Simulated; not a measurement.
# C2H3AlGe: results and run times by method

C2H3AlGe has 7 atoms, and is taken here as neutral and with spin multiplicity 1. A run at the r²SCAN-D4/def2-SVP level (93 basis functions) finished in 1.5 s, on 2 threads of an Arm Neoverse V2. Every run below took under ten seconds.

Neighbour distances include: Al–Ge 2.74 Å, Ge–C 1.90 Å, Al–C 2.00 Å, C–C 1.26 Å. Single points, computed with an electronic-structure code. Each run used 2 threads of an Arm Neoverse V2.
- r²SCAN-D4 (def2-SVP, 93 functions; no search from other starts): 1.5 s; energy −2396.82691 hartree
- HF (STO-3G, 40 functions): 0.14 s; energy −2367.07740 hartree

No cost ratio is given, since the runs differ in settings.

The r²SCAN-D4/def2-SVP run was launched with `dft run input.yaml --threads 2 --pin off --max-ram 4350MiB --events-out events.jsonl --progress --plain --runs-dir runs`.

Each time is the wall time of a single run on a host shared with other jobs, which makes it rough. The times of the program are those of a development build of December 2026. Unless noted, its times include a search for a lower state from other starts. Results belong to these settings; their convergence is not shown here.
